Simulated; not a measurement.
# Timings for C2H7FOSi: LDA, CCSD(T) and more

C2H7FOSi (SMILES CC[SiH](O)F) has 12 atoms, and is taken here as neutral and with spin multiplicity 1. A run at the CCSD(T)/def2-TZVPP level (264 basis functions) needed 3.8 min, on 4 threads of an Arm Neoverse V1. Every run below took under five minutes.

Neighbour distances include: Si–F 1.60 Å, Si–O 1.64 Å, Si–C 1.86 Å, C–C 1.53 Å. Single points, computed with an electronic-structure code. Hardware for each run: 4 threads of an Arm Neoverse V1.

| Method | Basis | Energy (hartree) | Correlation energy (hartree) | HOMO–LUMO gap (eV) | Dipole (D) | Wall time | Notes |
| --- | --- | --- | --- | --- | --- | --- | --- |
| LDA | def2-TZVPP (264 functions) | −542.13429 | – | 6.73 | – | 1.3 s |  |
| BLYP-D4 | def2-TZVPP (264 functions) | −545.17900 | – | 6.70 | – | 2.2 s |  |
| B97M-V | def2-TZVPP (264 functions) | −545.10590 | – | 7.45 | – | 9.0 s |  |
| r²SCAN-D4 | def2-TZVPP (264 functions) | −545.08517 | – | 7.79 | 2.16 | 4.9 s | also forces |
| HSE06-D4 | def2-TZVPP (264 functions) | −544.82524 | – | 8.29 | – | 3.4 s |  |
| PBE0-D4 | def2-TZVPP (264 functions) | −544.84491 | – | 9.06 | – | 3.1 s |  |
| r²SCANh-D4 | def2-TZVPP (264 functions) | −545.07178 | – | 8.57 | – | 5.5 s |  |
| PBE-QIDH | def2-TZVPP (264 functions) | −544.72761 | – | – | – | 5.5 s | 9 frozen orbitals |
| MP2 | def2-QZVPP (508 functions) | −544.36870 | −1.04112 | – | – | 27 s | 9 frozen orbitals |
| RPA@PBE | def2-TZVPP (264 functions) | −544.80085 | −1.55365 | – | – | 6.0 s | 9 frozen orbitals |
| CCSD(T) | def2-TZVPP (264 functions) | −544.34176 | −1.03603 | – | – | 3.8 min | 9 frozen orbitals |

On like hardware and at like settings, PBE-QIDH/def2-TZVPP took about 4.2 times as long as LDA/def2-TZVPP, RPA@PBE/def2-TZVPP about 4.6 times and CCSD(T)/def2-TZVPP about 170 times. No ratio to LDA/def2-TZVPP is drawn for r²SCAN-D4/def2-TZVPP or MP2/def2-QZVPP, since the runs differ in settings.

The CCSD(T)/def2-TZVPP run was launched with `dft run in.yaml --threads 4 --pin off --events-out ev --progress --plain --max-ram 10444MiB`.

Each time is the wall time of a single run on a shared host, where other jobs can slow it. The times of the program are those of a development build of December 2026. Unless noted, its times include a search for a lower state from other starts. Results belong to these settings; their convergence is not shown here.
